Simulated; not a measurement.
# What PBE and PBE0 cost for PbCO2Cl

The system is a crystal of composition PbCO2Cl. A run at the PBE0 level (10 atoms, 4×4×2 k mesh) needed 50 s, on 4 threads of an Intel Xeon Platinum 8488C (Sapphire Rapids).

Starting cell: 10 atoms, space group C2/m, edges of 4.176, 4.176 and 9.421 Å, angles of 93.7°, 93.7° and 89.3°, 16.36 Å³ per atom. Relaxations of cell and atoms, computed with an electronic-structure code. Settings: no spin polarisation.
- PBE (plane waves to 420 eV with PAW; 6×6×4 mesh): 4.3 min on 1 thread of an Intel Xeon 6975P-C (Granite Rapids); relaxed volume 17.73 Å³/atom, gap 3.09 eV
- r²SCAN (plane waves to 500 eV with PAW (an earlier set); 6×6×2 mesh): 39 s on 4 threads of an Intel Xeon Platinum 8488C (Sapphire Rapids); relaxed volume 16.51 Å³/atom, gap 3.31 eV

No cost ratio is given, since the runs differ in hardware and settings.

Another cell: 10 atoms, space group C2/m, edges of 4.185, 4.185 and 9.471 Å, angles of 94°, 94° and 89.7°, 16.51 Å³ per atom. Single point with forces, stress, DOS, Bader charges, populations and fields on a grid, run with an electronic-structure code. Settings: plane waves to 420 eV with PAW (an earlier set); a 4×4×2 k mesh; no spin polarisation. PBE0 took 50 s on 4 threads of an Intel Xeon Platinum 8488C (Sapphire Rapids). Result: gap 5.13 eV, pressure −0.3 GPa, largest force 0.528 eV/Å.

The forces show that the atoms are well away from equilibrium.

The PBE0 run was launched with `dft run input.yaml --threads 4 --pin off --max-ram 10240MiB --backend cpu --events-out ev --progress --plain --runs-dir out`.

Each time is the wall time of a single run on a host shared with other jobs, which makes it rough. The program was a development build of December 2026, and later builds may differ in speed. Gaps are read on the k mesh, which can miss the band edges. The results hold for the settings shown, and need not be converged.
